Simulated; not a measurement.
# The cost of calculations on AuTl3

The system is a crystal of composition AuTl3. A run at the r²SCAN level (4 atoms, 8×8×8 k mesh) finished in 22 s, on 1 thread of an Intel Xeon 6975P-C (Granite Rapids). Every run below took under a minute.

Cell: 4 atoms, space group Pm-3m, edges of 4.735 Å, angles of 90°, 26.55 Å³ per atom. Single points with forces and stress, computed with an electronic-structure code. Settings: no spin polarisation.
- PBE (plane waves to 420 eV with PAW; 4×4×4 mesh): 1.2 s on 1 thread of an Intel Xeon 6975P-C (Granite Rapids); no gap, pressure 1.5 GPa
- PBEsol (plane waves to 420 eV with PAW; 8×8×8 mesh): 2.0 s on 4 threads of an Arm Neoverse V1; no gap, pressure −2.3 GPa
- r²SCAN (plane waves to 500 eV with PAW; 8×8×8 mesh; also Bader charges and fields on a grid): 22 s on 1 thread of an Intel Xeon 6975P-C (Granite Rapids); no gap, pressure 0.0 GPa

No ratio to PBE is drawn for r²SCAN, since the runs differ in settings.

The r²SCAN run was launched with `dft run input.yaml --threads 1 --pin off --max-ram 2560MiB --backend cpu --events-out ev --progress --plain --runs-dir out`.

Each time is the wall time of a single run on a shared host, where other jobs can slow it. The times of the program are those of a development build of December 2026. The results hold for the settings shown, and need not be converged.
